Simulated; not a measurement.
# What HF and r²SCAN cost for CH4F2NSi

CH4F2NSi (SMILES C[NH+]=[Si](F)F) has 9 atoms, and is taken here with a charge of +1 and with spin multiplicity 1. A run at the r²SCAN-D4/def2-SVP level (94 basis functions) needed 1.7 s, on 1 thread of an Intel Xeon Platinum 8488C (Sapphire Rapids). Every run below took under ten seconds.

Neighbour distances include: Si–F 1.55 Å, Si–N 1.65 Å, C–N 1.48 Å, N–H 1.02 Å. Single points, run with an electronic-structure code. Each run used 1 thread of an Intel Xeon Platinum 8488C (Sapphire Rapids).
- r²SCAN-D4 (def2-SVP, 94 functions; no search from other starts): 1.7 s; energy −583.77835 hartree, HOMO–LUMO gap 5.16 eV
- HF (STO-3G, 33 functions): 0.20 s; energy −575.01122 hartree

No cost ratio is given, since the runs differ in settings.

The r²SCAN-D4/def2-SVP run was launched with `dft run input.yaml --threads 1 --pin off --max-ram 2610MiB --events-out events.jsonl --progress --plain --runs-dir runs`.

Each time is the wall time of a single run on a shared host, where other jobs can slow it. The times of the program are those of a development build of December 2026. Unless noted, its times include a search for a lower state from other starts. Results belong to these settings; their convergence is not shown here.
